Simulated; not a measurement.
# How long does PBE0 take for C24H20Si?

C24H20Si has 45 atoms, and is taken here with a charge of +1 and with spin multiplicity 2. A run at the PBE0-D4/def2-TZVP level (901 basis functions) finished in 60 s, on one NVIDIA H100 GPU and 2 threads of an AMD EPYC 7R13 (Zen 3). Every run below took under five minutes.

Neighbour distances: Si–C 1.89 Å, C–C 1.40 to 1.41 Å, C–H 1.10 Å. Single points, run with an electronic-structure code. Settings: def2-TZVP (901 functions); unrestricted; no search from other starts; density fitting. Hardware for each run: one NVIDIA H100 GPU and 2 threads of an AMD EPYC 7R13 (Zen 3).
- PBE-D4 (started from an earlier run): 41 s; energy −1214.87285 hartree
- PBE0-D4: 60 s; energy −1214.96529 hartree
- r²SCANh-D4 (started from an earlier run): 59 s; energy −1215.56888 hartree

No ratio to PBE-D4 is drawn for PBE0-D4 or r²SCANh-D4, because of different settings or a start from an earlier run.

The PBE0-D4 run was launched with `dft run in.yaml --threads 2 --pin off --events-out ev --progress --plain --max-ram 32768MiB --backend cuda --devices 0, --max-vram 18GiB`.

Each time is the wall time of a single run on a shared host, where other jobs can slow it. Other jobs may have used the GPU too. The times of the program are those of a development build of December 2026. The results hold for the settings shown, and need not be converged.
